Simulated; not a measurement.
# The cost of calculations on Mo3

Mo3 has 3 atoms, and is taken here with a charge of −1 and with spin multiplicity 2. A run at the RPA@PBE/def2-TZVPD level (120 basis functions) took 2.5 s, on 4 threads of an Intel Xeon 6975P-C (Granite Rapids), building on an earlier run. Every run below took under a minute.

Neighbour distances: Mo–Mo 2.19 to 2.28 Å. Single points, run with an electronic-structure code. Settings: unrestricted; no search from other starts. Each one ran with 4 threads of an Intel Xeon 6975P-C (Granite Rapids).

| Method | Basis | Energy (hartree) | Correlation energy (hartree) | Wall time | Notes |
| --- | --- | --- | --- | --- | --- |
| PBE-D4 | def2-TZVPD (120 functions) | −204.65142 | – | 2.1 s | core potential; started from an earlier run |
| B97M-V | def2-TZVPD (120 functions) | −204.50237 | – | 14 s | core potential; started from an earlier run |
| r²SCAN-D4 | def2-TZVPD (120 functions) | −204.62246 | – | 7.0 s | core potential; started from an earlier run |
| HF | STO-3G (81 functions) | −11807.42253 | – | 4.4 s |  |
| HSE06-D4 | def2-TZVPD (120 functions) | −204.45713 | – | 3.9 s | core potential; started from an earlier run |
| r²SCAN0-D4 | def2-TZVPD (120 functions) | −204.42162 | – | 8.5 s | core potential; started from an earlier run |
| ωB97M-V | def2-TZVPD (120 functions) | −204.14525 | – | 33 s | core potential; started from an earlier run |
| RPA@PBE | def2-TZVPD (120 functions) | −204.11890 | −1.97475 | 2.5 s | no frozen orbitals; core potential; started from an earlier run |

No ratio to PBE-D4/def2-TZVPD is drawn for the higher levels, because of a start from an earlier run. The highest filled level lies above zero in at least one run, where the extra charge is then held only by the finite basis. ⟨S²⟩ of the unrestricted determinant reaches 5.80, against 0.75 for a pure spin state.

The RPA@PBE/def2-TZVPD run was launched with `dft run in.yaml --threads 4 --pin off --events-out ev --progress --plain --max-ram 3916MiB`.

Each time is the wall time of a single run on a host shared with other jobs, which makes it rough. The times of the program are those of a development build of December 2026. Results belong to these settings; their convergence is not shown here.
